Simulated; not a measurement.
Li32ClF31 at 2 levels of theory: results, times and hardware

The system is a supercell of composition Li32ClF31 with a charge of +1 per cell. A run at the HSE06 level (64 atoms, 1×1×1 shifted k mesh) finished in 12 s, on one NVIDIA GB200 GPU and 8 threads of an Arm Neoverse V2. Every run below took under a minute.

Cell: 64 atoms, edges of 8.015 Å, angles of 90°, 8.05 Å³ per atom. Single points with forces, populations and analysis of states, computed with an electronic-structure code. Settings: a 1×1×1 shifted k mesh; spin-polarised; symmetry off. Hardware for each run: one NVIDIA GB200 GPU and 8 threads of an Arm Neoverse V2.

Method  Basis        Gap (eV)  Largest force (eV/Å)  Net moment (μB)  Wall time
r²SCAN  PAW, 500 eV  0.45      0.095                 1.00             3.4 s
HSE06   PAW, 420 eV  1.57      0.283                 1.00             12 s

No cost ratio is given, since the runs differ in settings.

The HSE06 run was launched with:
    dft run in.yaml --threads 8 --pin off --max-ram 118750MiB --runs-dir r --events-out ev --progress --plain --backend cuda --devices 0, --max-vram 170GiB

Times are wall-clock times, each measured once on a shared host, where other jobs can slow it. Other jobs may have used the GPU too. The program was a development build of December 2026, and later builds may differ in speed. With spin, its times can include a search for a lower state. Gaps lie between the cell's highest filled and lowest empty level on the k mesh. The 1×1×1 mesh is coarse, and a denser one would cost more. Results belong to these settings; their convergence is not shown here.
